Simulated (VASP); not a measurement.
# The cost of calculations on Cu2ZnBr3

The system is a crystal of composition Cu2ZnBr3. A run at the r²SCAN level (6 atoms, 8×8×4 k mesh) took 15 min in VASP, with 1 MPI rank on an Intel Xeon.

Cell: 6 atoms, space group P-4m2, edges of 3.736, 3.736 and 11.637 Å, angles of 90°, 27.07 Å³ per atom. Single points with forces, stress and fields on a grid, run with VASP 6.6.1. Settings: an 8×8×4 k mesh; no spin polarisation. Each one ran with 1 MPI rank on an Intel Xeon.
- PBE (plane waves to 600 eV with PAW (Br, Cu, Zn)): 6.0 min; no gap, pressure 0.0 GPa, largest force 0.014 eV/Å
- r²SCAN (plane waves to 660 eV with PAW (Br, Cu, Zn)): 15 min; no gap, pressure −1.2 GPa, largest force 0.172 eV/Å

No cost ratio is given, since the runs differ in settings. The time of r²SCAN includes a first step with PBE, which took 4.8 min.

Each step of the r²SCAN run was launched with `mpirun -np 1 vasp_std > vasp.out`.

Times are wall-clock times, each measured once on a shared host, where other jobs can slow it. Results belong to these settings; their convergence is not shown here.
